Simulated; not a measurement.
# Timings for C3H12AsB: BLYP, CCSD(T) and more

C3H12AsB (SMILES C[B-](C)(C)[AsH3+]) has 17 atoms, and is taken here as neutral and with spin multiplicity 1. A run at the CCSD(T)/def2-SVP level (148 basis functions) needed 69 s, on 4 threads of an AMD EPYC 7571. Every run below took under five minutes.

Neighbour distances: B–As 2.27 Å, B–C 1.60 Å, As–H 1.51 Å, C–H 1.10 Å. Single points, run with an electronic-structure code. Hardware for each run: 4 threads of an AMD EPYC 7571.

| Method | Basis | Energy (hartree) | Correlation energy (hartree) | HOMO–LUMO gap (eV) | Dipole (D) | Wall time | Notes |
| --- | --- | --- | --- | --- | --- | --- | --- |
| BLYP-D4 | def2-TZVPP (340 functions) | −2382.28256 | – | 6.01 | – | 9.0 s |  |
| revPBE-D4 | def2-TZVPP (340 functions) | −2382.12956 | – | 6.11 | – | 9.5 s |  |
| B97M-V | def2-TZVPP (340 functions) | −2381.92119 | – | 6.60 | – | 35 s |  |
| r²SCAN-D4 | def2-TZVPP (340 functions) | −2382.21224 | – | 6.65 | 2.64 | 21 s | also forces |
| CAM-B3LYP-D4 | def2-TZVPP (340 functions) | −2382.35232 | – | 10.23 | – | 20 s |  |
| HSE06-D4 | def2-TZVPP (340 functions) | −2381.85370 | – | 7.37 | – | 17 s |  |
| PBE0-D4 | def2-TZVPP (340 functions) | −2381.86333 | – | 8.13 | – | 16 s |  |
| PBE-QIDH | def2-TZVPP (340 functions) | −2381.51385 | – | – | – | 28 s | 13 frozen orbitals |
| MP2 | def2-TZVPP (340 functions) | −2380.46441 | −0.95329 | – | – | 20 s | 13 frozen orbitals |
| RPA@PBE | def2-TZVPP (340 functions) | −2381.06548 | −1.61633 | – | – | 29 s | 13 frozen orbitals |
| CCSD(T) | def2-SVP (148 functions) | −2379.96711 | −0.89012 | – | – | 69 s | 13 frozen orbitals |

On like hardware and at like settings, PBE-QIDH/def2-TZVPP took about 3.1 times as long as BLYP-D4/def2-TZVPP, MP2/def2-TZVPP about 2.2 times and RPA@PBE/def2-TZVPP about 3.2 times. No ratio to BLYP-D4/def2-TZVPP is drawn for r²SCAN-D4/def2-TZVPP or CCSD(T)/def2-SVP, since the runs differ in settings.

The CCSD(T)/def2-SVP run was launched with `dft run in.yaml --threads 4 --pin off --events-out ev --progress --plain --max-ram 11315MiB`.

Times are wall-clock times, each measured once on a host shared with other jobs, which makes it rough. The program was a development build of December 2026, and later builds may differ in speed. Unless noted, its times include a search for a lower state from other starts. Results belong to these settings; their convergence is not shown here.
